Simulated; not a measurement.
# Be2SeS: results and run times by method

The system is a crystal of composition Be2SeS. A run at the G₀W₀@PBE level (4 atoms, 4×4×4 k mesh) needed 8.0 min, on 2 threads of an Arm Neoverse V1.

Cell: 4 atoms, space group P-4m2, edges of 3.548, 3.548 and 5.012 Å, angles of 90°, 15.77 Å³ per atom. Single points, run with an electronic-structure code. Settings: no spin polarisation.
- PBE (plane waves to 420 eV with PAW; 8×8×6 mesh; also forces, stress and bands on a path): 3.9 s on 2 threads of an Arm Neoverse V1; gap 2.53 eV, pressure 0.6 GPa, largest force 0.038 eV/Å
- r²SCAN (plane waves to 500 eV with PAW; 6×6×4 mesh; also forces and stress): 4.3 s on 2 threads of an Arm Neoverse V1; gap 2.98 eV, pressure 0.0 GPa, largest force 0.000 eV/Å
- HSE06 (plane waves to 420 eV with PAW; 4×4×4 mesh; also forces, stress, bands on a path and fields on a grid): 21 s on 4 threads of an Arm Neoverse V1; gap 3.42 eV, pressure −0.7 GPa, largest force 0.005 eV/Å
- G₀W₀@HSE06 (plane waves to 420 eV with PAW; 4×4×4 mesh; 237 empty bands; screening to 140 eV; contour deformation): 3.8 min on 2 threads of an Arm Neoverse V1; gap 4.13 eV
- G₀W₀@LDA (plane waves to 420 eV with PAW; 4×4×4 mesh; 237 empty bands; screening to 140 eV; contour deformation): 1.8 min on 2 threads of an Arm Neoverse V1; gap 3.67 eV
- G₀W₀@PBE (plane waves to 420 eV with PAW; 4×4×4 mesh; 435 empty bands; screening to 210 eV; contour deformation): 8.0 min on 2 threads of an Arm Neoverse V1; gap 3.85 eV

No ratio to PBE is drawn for the higher levels, since the runs differ in hardware or settings. The 4.13 eV of G₀W₀@HSE06 is a quasiparticle gap; its starting point has 3.42 eV.

The G₀W₀@PBE run was launched with `dft run input.yaml --threads 2 --pin off --max-ram 3686MiB --backend cpu --events-out ev --progress --plain --runs-dir out`.

Times are wall-clock times, each measured once on a shared host, where other jobs can slow it. The times of the program are those of a development build of December 2026. Gaps are read on the k mesh, which can miss the band edges. The results hold for the settings shown, and need not be converged.
